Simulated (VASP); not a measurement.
# RhN at 3 levels of theory: results, times and hardware

The system is a crystal of composition RhN. A relaxation of cell and atoms at the r²SCAN level (2 atoms, 14×14×14 k mesh) took 2.8 min in VASP, with 1 MPI rank on an Intel Xeon. Every run below took under five minutes.

Starting cell: 2 atoms, space group Pm-3m, edges of 2.714 Å, angles of 90°, 10.00 Å³ per atom. Relaxations of cell and atoms, run with VASP 6.6.1. Settings: no spin polarisation.

| Method | Basis | k mesh | Relaxed volume (Å³/atom) | Gap (eV) | Wall time | Hardware |
| --- | --- | --- | --- | --- | --- | --- |
| LDA | PAW (N, Rh_pv), 600 eV | 15×15×15 | 9.37 | none | 71 s | 1 MPI rank, Intel Xeon (Emerald Rapids) |
| PBE | PAW (N, Rh_pv), 600 eV | 17×17×17 | 9.95 | none | 57 s | 1 MPI rank, Intel Xeon |
| r²SCAN | PAW (N, Rh_pv), 660 eV | 14×14×14 | 9.78 | none | 2.8 min | 1 MPI rank, Intel Xeon |

No ratio to PBE is drawn for r²SCAN, since the runs differ in settings. The time of r²SCAN includes a first relaxation with PBE, which took 30 s.

Each step of the r²SCAN run was launched with `mpirun -np 1 vasp_std > vasp.out`.

Times are wall-clock times, each measured once on a host shared with other jobs, which makes it rough. Results belong to these settings; their convergence is not shown here.
